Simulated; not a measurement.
# Timings for Hg5H18Te5: PBE, PBE0 and more

Hg5H18Te5 has 28 atoms, and is taken here with a charge of +1 and with spin multiplicity 2. A run at the PBE0-D4/def2-TZVP level (573 basis functions) finished in 15 s, on one NVIDIA H100 GPU and 2 threads of an AMD EPYC 7R13 (Zen 3). Every run below took under a minute.

Neighbour distances: Hg–Te 2.75 Å, Hg–H 1.66 to 1.67 Å, Te–H 1.68 to 1.70 Å. No bond of normal length joins its 9 pieces, which come within 2.75 Å. Single points, computed with an electronic-structure code. Settings: def2-TZVP (573 functions); unrestricted; no search from other starts; density fitting; core potential. Each run used one NVIDIA H100 GPU and 2 threads of an AMD EPYC 7R13 (Zen 3).

| Method | Energy (hartree) | Wall time | Notes |
| --- | --- | --- | --- |
| PBE-D4 | −2118.12205 | 10 s | started from an earlier run |
| PBE0-D4 | −2118.00987 | 15 s |  |
| r²SCANh-D4 | −2118.65855 | 15 s | started from an earlier run |

No ratio to PBE-D4 is drawn for PBE0-D4 or r²SCANh-D4, because of different settings or a start from an earlier run.

The PBE0-D4 run was launched with `dft run in.yaml --threads 2 --pin off --events-out ev --progress --plain --max-ram 32768MiB --backend cuda --devices 0, --max-vram 18GiB`.

Each time is the wall time of a single run on a host shared with other jobs, which makes it rough. Other jobs may have used the GPU too. The times of the program are those of a development build of December 2026. Results belong to these settings; their convergence is not shown here.
